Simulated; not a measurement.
# How long does r²SCAN take for GaSbNHO?

GaSbNHO has 5 atoms, and is taken here as neutral and with spin multiplicity 1. A run at the r²SCAN-D4/def2-SVP level (91 basis functions) took 6.6 s, on 1 thread of an AMD EPYC (Zen 3).

Neighbour distances: Sb–N 1.77 Å, Ga–O 1.75 Å, O–H 0.95 Å. No bond of normal length joins GaHO and SbN, which come within 2.53 Å. Single points, run with an electronic-structure code. Each run used 1 thread of an AMD EPYC (Zen 3).

| Method | Basis | Energy (hartree) | HOMO–LUMO gap (eV) | Wall time | Notes |
| --- | --- | --- | --- | --- | --- |
| r²SCAN-D4 | def2-SVP (91 functions) | −2295.28876 | 1.60 | 6.6 s | no search from other starts; core potential |
| HF | STO-3G (56 functions) | −8280.25069 | – | 18 s |  |

No ratio is drawn from the two times, since the runs differ in settings.

The r²SCAN-D4/def2-SVP run was launched with `dft run input.yaml --threads 1 --pin off --max-ram 2610MiB --events-out events.jsonl --progress --plain --runs-dir runs`.

Times are wall-clock times, each measured once on a shared host, where other jobs can slow it. The program was a development build of December 2026, and later builds may differ in speed. Unless noted, its times include a search for a lower state from other starts. Results belong to these settings; their convergence is not shown here.
